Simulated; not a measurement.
# Timings for CuPH4S: PBE, PBE0 and more

CuPH4S has 7 atoms, and is taken here as neutral and with spin multiplicity 3, which need not be its ground state. A run at the PBE0-D4/def2-TZVP level (143 basis functions) needed 8.0 s, on 4 threads of an Arm Neoverse V2. Every run below took under a minute.

Neighbour distances: Cu–S 2.14 Å, Cu–P 2.16 Å, S–H 1.36 Å, P–H 1.42 Å. Single points, computed with an electronic-structure code. Settings: def2-TZVP (143 functions); unrestricted; no search from other starts. Hardware for each run: 4 threads of an Arm Neoverse V2.

| Method | Energy (hartree) | Wall time | Notes |
| --- | --- | --- | --- |
| PBE-D4 | −2381.82952 | 4.1 s | started from an earlier run |
| r²SCAN-D4 | −2382.33541 | 11 s | started from an earlier run |
| PBE0-D4 | −2381.87543 | 8.0 s |  |

No ratio to PBE-D4 is drawn for r²SCAN-D4 or PBE0-D4, because of different settings or a start from an earlier run.

The PBE0-D4 run was launched with `dft run in.yaml --threads 4 --pin off --events-out ev --progress --plain --max-ram 3916MiB`.

Each time is the wall time of a single run on a host shared with other jobs, which makes it rough. The program was a development build of December 2026, and later builds may differ in speed. Results belong to these settings; their convergence is not shown here.
